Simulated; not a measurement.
# How long does CCSD(T) take for InHSeOCl?

InHSeOCl (SMILES O[Se][In][Cl]) has 5 atoms, and is taken here as neutral and with spin multiplicity 2. A run at the CCSD(T)/def2-SVP level (95 basis functions) took 30 s, on 2 threads of an Intel Xeon Platinum 8375C (Ice Lake).

Neighbour distances: In–Se 3.01 Å, In–Cl 2.59 Å, Se–O 1.85 Å, O–H 0.97 Å. Single points, computed with an electronic-structure code. Settings: unrestricted; core potential. Each one ran with 2 threads of an Intel Xeon Platinum 8375C (Ice Lake).
- PBE0 (def2-TZVPD, 208 functions; also forces): 17 s; energy −3127.29374 hartree, dipole 2.35 D
- MP2 (def2-TZVPP, 185 functions; 19 frozen orbitals): 17 s; energy −3125.05347 hartree, correlation energy −0.96415 hartree
- CCSD(T) (def2-SVP, 95 functions; 19 frozen orbitals): 30 s; energy −3124.19067 hartree, correlation energy −0.65982 hartree

No ratio to PBE0/def2-TZVPD is drawn for MP2/def2-TZVPP or CCSD(T)/def2-SVP, since the runs differ in settings.

Another geometry was used too. Neighbour distances: In–Se 3.10 Å, In–Cl 2.54 Å, Se–O 1.84 Å, O–H 0.96 Å. Single point, computed with an electronic-structure code. Settings: def2-SVP (95 functions); unrestricted; no search from other starts; core potential. r²SCAN-D4 took 2.9 s on 2 threads of an Intel Xeon Platinum 8375C (Ice Lake). Result: energy −3127.25641 hartree.

The CCSD(T)/def2-SVP run was launched with `dft run input.yaml --threads 2 --pin off --max-ram 4350MiB --events-out events.jsonl --progress --plain --runs-dir runs`.

Times are wall-clock times, each measured once on a shared host, where other jobs can slow it. The program was a development build of December 2026, and later builds may differ in speed. Unless noted, its times include a search for a lower state from other starts. Results belong to these settings; their convergence is not shown here.
